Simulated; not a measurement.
# TiSiO4: results and run times by method

The system is a crystal of composition TiSiO4. A run at the HSE06 level (12 atoms, 4×4×4 k mesh) needed 59 s, on one NVIDIA H100 GPU and 2 threads of an AMD EPYC 7R13 (Zen 3).

Cell: 12 atoms, space group P-42_1m, edges of 4.369, 4.369 and 5.690 Å, angles of 90°, 9.05 Å³ per atom. Single points with forces, stress and bands on a path, computed with an electronic-structure code. Settings: no spin polarisation. Each run used one NVIDIA H100 GPU and 2 threads of an AMD EPYC 7R13 (Zen 3).

| Method | Basis | k mesh | Gap (eV) | Pressure (GPa) | Largest force (eV/Å) | Wall time | Notes |
| --- | --- | --- | --- | --- | --- | --- | --- |
| PBE | PAW, 420 eV | 6×6×4 | 1.63 | 7.2 | 0.086 | 6.2 s |  |
| r²SCAN | PAW, 500 eV | 6×6×4 | 2.03 | 0.0 | 0.002 | 9.8 s | also fields on a grid |
| HSE06 | PAW, 420 eV | 4×4×4 | 3.33 | −2.5 | 0.212 | 59 s |  |
| PBE0 | PAW, 420 eV | 4×4×4 | 4.10 | −2.6 | 0.217 | 39 s |  |

No ratio to PBE is drawn for r²SCAN, HSE06 or PBE0, since the runs differ in settings.

Starting cell: 12 atoms, space group P-42_1m, edges of 4.417, 4.417 and 5.727 Å, angles of 90°, 9.31 Å³ per atom. Relaxations of cell and atoms, run with an electronic-structure code. Settings: a 6×6×4 k mesh; no spin polarisation. Each one ran with one NVIDIA H100 GPU and 2 threads of an AMD EPYC 7R13 (Zen 3).

| Method | Basis | Relaxed volume (Å³/atom) | Gap (eV) | Wall time |
| --- | --- | --- | --- | --- |
| PBEsol | PAW, 420 eV | 9.05 | 1.58 | 12 s |
| r²SCAN | PAW, 500 eV | 9.05 | 2.03 | 11 s |

No ratio is drawn from the two times, since the runs differ in settings.

Each time is the wall time of a single run on a shared host, where other jobs can slow it. Other jobs may have used the GPU too. The program was a development build of December 2026, and later builds may differ in speed. Gaps are read on the k mesh, which can miss the band edges. The results hold for the settings shown, and need not be converged.
